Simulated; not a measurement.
# How long does HSE06 take for Al48PO70?

The system is a supercell of composition Al48PO70 with a charge of −1 per cell. A run at the HSE06 level (119 atoms, 1×1×1 k mesh) took 39 s, on one NVIDIA H100 GPU and 4 threads of an AMD EPYC 7R13 (Zen 3). Every run below took under a minute.

Cell: 119 atoms, edges of 9.548, 9.548 and 13.014 Å, angles of 90°, 90° and 120°, 8.63 Å³ per atom. Single points with forces, populations and analysis of states, run with an electronic-structure code. Settings: no spin polarisation. Each run used one NVIDIA H100 GPU and 4 threads of an AMD EPYC 7R13 (Zen 3).
- PBE (plane waves to 420 eV with PAW; 1×1×1 shifted mesh; symmetry off): 5.9 s; gap 3.73 eV, largest force 0.108 eV/Å
- PBEsol (plane waves to 420 eV with PAW; 1×1×1 mesh): 6.5 s; gap 3.22 eV, largest force 0.159 eV/Å
- r²SCAN (plane waves to 500 eV with PAW; 1×1×1 shifted mesh; symmetry off): 9.6 s; gap 4.23 eV, largest force 0.144 eV/Å
- HSE06 (plane waves to 420 eV with PAW; 1×1×1 mesh): 39 s; gap 4.53 eV, largest force 0.266 eV/Å

No ratio to PBE is drawn for r²SCAN or HSE06, since the runs differ in settings. From PBEsol to HSE06 the gap goes from 3.22 to 4.53 eV.

The HSE06 run was launched with `dft run in.yaml --threads 4 --pin off --max-ram 61750MiB --runs-dir r --events-out ev --progress --plain --backend cuda --devices 0, --max-vram 37GiB`.

Each time is the wall time of a single run on a shared host, where other jobs can slow it. Other jobs may have used the GPU too. The times of the program are those of a development build of December 2026. Gaps lie between the cell's highest filled and lowest empty level on the k mesh. The 1×1×1 mesh is coarse, and a denser one would cost more. The results hold for the settings shown, and need not be converged.
